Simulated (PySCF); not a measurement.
# The cost of calculations on C2H4ClF

The system is C2H4ClF in a periodic box. A run at the G₀W₀@PBE0 level (8 atoms, 1×1×1 k mesh) took 27 s in PySCF, on 2 threads of an Intel Xeon at 2.7 GHz, building on an earlier run. Every run below took under a minute.

Cell: 8 atoms, edges of 11.000, 12.000 and 12.000 Å, angles of 90°. Single points, computed with PySCF 2.14.0. Settings: Gaussian basis def2-svp (all-electron); a 1×1×1 k mesh; no spin polarisation; integrals read from an earlier run. Hardware for each run: 2 threads of an Intel Xeon at 2.7 GHz.

| Method | Gap (eV) | Correlation energy (eV/atom) | Wall time | Notes |
| --- | --- | --- | --- | --- |
| RPA@PBE | – | −3.216 | 37 s | 8 frozen bands; time includes a second solve with a finite-size correction |
| G₀W₀@PBE0 | 14.57 | – | 27 s | 8 frozen bands |

No cost ratio is given, because of a start from an earlier run. The 14.57 eV of G₀W₀@PBE0 is a quasiparticle gap; its starting point has 9.70 eV.

The G₀W₀@PBE0 run was launched with `OMP_NUM_THREADS=2 python -u run.py > log`.

Each time is the wall time of a single run on a shared host, where other jobs can slow it. Gaps lie between the cell's highest filled and lowest empty level on the k mesh. Results belong to these settings; their convergence is not shown here.
